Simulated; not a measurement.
How long does PBE0 take for Al2H2O2Cl2F2?

Al2H2O2Cl2F2 has 10 atoms, and is taken here as neutral and with spin multiplicity 3, which need not be its ground state. A run at the PBE0/def2-SVPD level (210 basis functions) finished in 71 s, on 2 threads of an Intel Xeon Platinum 8488C (Sapphire Rapids). Every run below took under five minutes.

Neighbour distances include: Al–Cl 2.10 Å, Al–Al 2.80 Å, Al–F 1.66 Å, Al–O 1.83 to 1.84 Å. Single point, computed with an electronic-structure code. Settings: def2-SVPD (210 functions); unrestricted. PBE0 took 71 s on 2 threads of an Intel Xeon Platinum 8488C (Sapphire Rapids). Result: energy −1755.30211 hartree.

Another geometry was used too. Neighbour distances include: Al–Cl 2.02 Å, Al–Al 2.73 Å, Al–F 1.64 Å, Al–O 1.79 to 1.87 Å. Single point, run with an electronic-structure code. Settings: def2-SVP (138 functions); unrestricted; no search from other starts. r²SCAN-D4 took 8.1 s on 2 threads of an Intel Xeon Platinum 8488C (Sapphire Rapids). Result: energy −1755.85782 hartree.

The PBE0/def2-SVPD run was launched with:
    dft run input.yaml --threads 2 --pin off --max-ram 6090MiB --events-out events.jsonl --progress --plain --runs-dir runs

Times are wall-clock times, each measured once on a shared host, where other jobs can slow it. The times of the program are those of a development build of December 2026. Unless noted, its times include a search for a lower state from other starts. Results belong to these settings; their convergence is not shown here.
